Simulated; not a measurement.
# How long does CCSD(T) take for KBr2?

KBr2 has 3 atoms, and is taken here as neutral and with spin multiplicity 4, which need not be its ground state. A run at the CCSD(T)/def2-TZVPP level (129 basis functions) finished in 51 s, on 2 threads of an Arm Neoverse V1, building on an earlier run.

Neighbour distances: Br–Br 2.70 Å. No bond of normal length joins K and Br2, which come within 4.28 Å. Single points, computed with an electronic-structure code. Settings: unrestricted. Hardware for each run: 2 threads of an Arm Neoverse V1.

| Method | Basis | Energy (hartree) | Correlation energy (hartree) | Wall time | Notes |
| --- | --- | --- | --- | --- | --- |
| BLYP-D4 | def2-TZVP (129 functions) | −5748.23175 | – | 9.0 s | no search from other starts; started from an earlier run |
| PBE-D4 | def2-TZVP (129 functions) | −5747.18003 | – | 8.5 s | no search from other starts; started from an earlier run |
| r²SCAN-D4 | def2-TZVP (129 functions) | −5748.09051 | – | 25 s | no search from other starts; started from an earlier run |
| HF | def2-TZVP (129 functions) | −5743.92933 | – | 6.0 s | no search from other starts; started from an earlier run |
| B3LYP-D4 | 6-31G (81 functions) | −5747.47166 | – | 9.5 s | no search from other starts |
| PBE0-D4 | def2-TZVP (129 functions) | −5747.39216 | – | 20 s | started from an earlier run |
| ωB97X-V | def2-TZVP (129 functions) | −5747.57934 | – | 2.1 min | no search from other starts; started from an earlier run |
| B2PLYP | def2-TZVP (129 functions) | −5747.23174 | – | 20 s | 23 frozen orbitals; no search from other starts; started from an earlier run |
| MP2 | def2-TZVP (129 functions) | −5744.60159 | −0.67226 | 6.0 s | 23 frozen orbitals; no search from other starts; started from an earlier run |
| RPA@PBE | def2-TZVP (129 functions) | −5744.95753 | −1.08750 | 7.5 s | 23 frozen orbitals; no search from other starts; started from an earlier run |
| CCSD(T) | def2-TZVPP (129 functions) | −5744.65667 | −0.72734 | 51 s | 23 frozen orbitals; no search from other starts; started from an earlier run |

No ratio to PBE-D4/def2-TZVP is drawn for the higher levels, because of different settings or a start from an earlier run.

The CCSD(T)/def2-TZVPP run was launched with `dft run in.yaml --threads 2 --pin off --events-out ev --progress --plain --max-ram 4352MiB`.

Times are wall-clock times, each measured once on a host shared with other jobs, which makes it rough. The program was a development build of December 2026, and later builds may differ in speed. Unless noted, its times include a search for a lower state from other starts. The results hold for the settings shown, and need not be converged.
